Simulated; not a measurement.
Timings for C2H7ISi: PBE, PBE0 and more

C2H7ISi has 11 atoms, and is taken here as neutral and with spin multiplicity 3, which need not be its ground state. A run at the PBE0-D4/def2-TZVP level (191 basis functions) needed 16 s, on 4 threads of an Arm Neoverse V1. Every run below took under a minute.

Neighbour distances: Si–I 2.49 Å, Si–C 1.88 Å, Si–H 1.50 Å, C–H 1.11 Å. Single points, run with an electronic-structure code. Settings: def2-TZVP (191 functions); unrestricted; no search from other starts; core potential. Each one ran with 4 threads of an Arm Neoverse V1.

Method     Energy (hartree)  Wall time  Notes
PBE-D4     −667.26348        8.0 s      started from an earlier run
r²SCAN-D4  −667.57259        23 s       started from an earlier run
PBE0-D4    −667.32898        16 s

No ratio to PBE-D4 is drawn for r²SCAN-D4 or PBE0-D4, because of different settings or a start from an earlier run.

The PBE0-D4 run was launched with:
    dft run in.yaml --threads 4 --pin off --events-out ev --progress --plain --max-ram 3916MiB

Each time is the wall time of a single run on a shared host, where other jobs can slow it. The times of the program are those of a development build of December 2026. The results hold for the settings shown, and need not be converged.
